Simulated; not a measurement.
# What PBE and r²SCAN cost for PtNi

The system is a crystal of composition PtNi. A relaxation of cell and atoms at the r²SCAN level (8 atoms, 8×8×8 k mesh) needed 8.8 min, on 1 thread of an Arm Neoverse V2.

Starting cell: 8 atoms, space group Fd-3m, edges of 5.246 Å, angles of 60°, 12.76 Å³ per atom. Relaxation of cell and atoms, computed with an electronic-structure code. Further output: populations. Settings: plane waves to 500 eV with PAW; an 8×8×8 k mesh; spin-polarised. r²SCAN took 8.8 min on 1 thread of an Arm Neoverse V2. Result: relaxed volume 13.31 Å³/atom, no gap, net moment 3.98 μB.

Starting cell: 8 atoms, space group Fd-3m, edges of 5.295 Å, angles of 60°, 13.12 Å³ per atom. Relaxation of cell and atoms, computed with an electronic-structure code. Further output: populations. Settings: plane waves to 420 eV with PAW; an 8×8×8 k mesh; spin-polarised. PBE took 7.6 min on 1 thread of an Arm Neoverse N1. Result: relaxed volume 13.61 Å³/atom, no gap, net moment 3.79 μB.

The r²SCAN run was launched with `dft run input.yaml --threads 1 --pin off --max-ram 2560MiB --backend cpu --events-out ev --progress --plain --runs-dir out`.

Each time is the wall time of a single run on a shared host, where other jobs can slow it. The times of the program are those of a development build of December 2026. With spin, its times can include a search for a lower state. Some runs may not have reached the lowest state. Results belong to these settings; their convergence is not shown here.
